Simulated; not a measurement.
# ZnH2SO: results and run times by method

ZnH2SO has 5 atoms, and is taken here with a charge of +1 and with spin multiplicity 2. A run at the CCSD(T)/def2-QZVPP level (287 basis functions) finished in 28 s, on one NVIDIA H100 GPU and 2 threads of an AMD EPYC 7R13 (Zen 3). Every run below took under a minute.

Neighbour distances: Zn–S 2.15 Å, Zn–O 1.77 Å, S–H 1.34 Å, O–H 0.96 Å. Single points, computed with an electronic-structure code. Settings: unrestricted.

| Method | Basis | Energy (hartree) | Correlation energy (hartree) | Wall time | Hardware | Notes |
| --- | --- | --- | --- | --- | --- | --- |
| PBE-D4 | def2-TZVPP (165 functions) | −2253.25015 | – | 9.5 s | 2 threads, AMD EPYC 7R13 (Zen 3) |  |
| r²SCAN-D4 | def2-TZVPP (165 functions) | −2253.68358 | – | 19 s | 2 threads, AMD EPYC 7R13 (Zen 3) |  |
| B3LYP-D4 | def2-TZVPP (165 functions) | −2253.82768 | – | 17 s | 2 threads, AMD EPYC 7R13 (Zen 3) |  |
| PBE0-D4 | def2-TZVPP (165 functions) | −2253.28724 | – | 21 s | 2 threads, AMD EPYC 7R13 (Zen 3) |  |
| ωB97M-V | def2-TZVPP (165 functions) | −2253.60814 | – | 18 s | 2 threads, AMD EPYC 7R13 (Zen 3) |  |
| B2PLYP | def2-TZVPP (165 functions) | −2253.30131 | – | 11 s | 2 threads, AMD EPYC 7R13 (Zen 3) | 15 frozen orbitals |
| CCSD(T) | def2-TZVPP (165 functions) | −2252.03196 | −0.89312 | 6.0 s | 1 × NVIDIA H100 + 2 threads, AMD EPYC 7R13 (Zen 3) | 15 frozen orbitals |
| CCSD(T) | def2-QZVPP (287 functions) | −2252.15752 | −0.95956 | 28 s | 1 × NVIDIA H100 + 2 threads, AMD EPYC 7R13 (Zen 3) | 15 frozen orbitals |

No ratio to PBE-D4/def2-TZVPP is drawn for the higher levels, because of different hardware or settings or searches for a lower state.

The CCSD(T)/def2-QZVPP run was launched with `dft run in.yaml --threads 2 --pin off --events-out ev --progress --plain --max-ram 22528MiB --backend cuda --devices 0, --max-vram 18GiB`.

Times are wall-clock times, each measured once on a host shared with other jobs, which makes it rough. Other jobs may have used the GPU too. The program was a development build of December 2026, and later builds may differ in speed. Unless noted, its times include a search for a lower state from other starts. Results belong to these settings; their convergence is not shown here.
